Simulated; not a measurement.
# How long does CCSD(T) take for C2H3AlGe?

C2H3AlGe (SMILES [CH]1=[C]2[AlH2-][Ge+]12) has 7 atoms, and is taken here as neutral and with spin multiplicity 1. A run at the CCSD(T)/def2-TZVP level (165 basis functions) needed 32 s, on 2 threads of an Arm Neoverse V2. Every run below took under a minute.

Neighbour distances include: Al–Ge 2.78 Å, Ge–C 1.95 to 2.13 Å, Al–C 1.92 Å, C–C 1.31 Å. Single points, run with an electronic-structure code. Each one ran with 2 threads of an Arm Neoverse V2.
- PBE0 (def2-TZVPD, 198 functions; also forces): 6.0 s; energy −2396.93844 hartree, HOMO–LUMO gap 4.02 eV, dipole 2.08 D
- CCSD(T) (def2-TZVP, 165 functions; 16 frozen orbitals): 32 s; energy −2395.39492 hartree, correlation energy −0.66615 hartree

No ratio is drawn from the two times, since the runs differ in settings.

Another geometry was used too. Neighbour distances include: Al–Ge 2.76 Å, Ge–C 1.94 to 2.18 Å, Al–C 1.96 Å, C–C 1.32 Å. Single point, run with an electronic-structure code. Settings: def2-SVP (93 functions); no search from other starts. r²SCAN-D4 took 1.5 s on 2 threads of an Arm Neoverse V2. Result: energy −2396.89670 hartree.

The CCSD(T)/def2-TZVP run was launched with `dft run input.yaml --threads 2 --pin off --max-ram 4350MiB --events-out events.jsonl --progress --plain --runs-dir runs`.

Times are wall-clock times, each measured once on a shared host, where other jobs can slow it. The program was a development build of December 2026, and later builds may differ in speed. Unless noted, its times include a search for a lower state from other starts. Results belong to these settings; their convergence is not shown here.
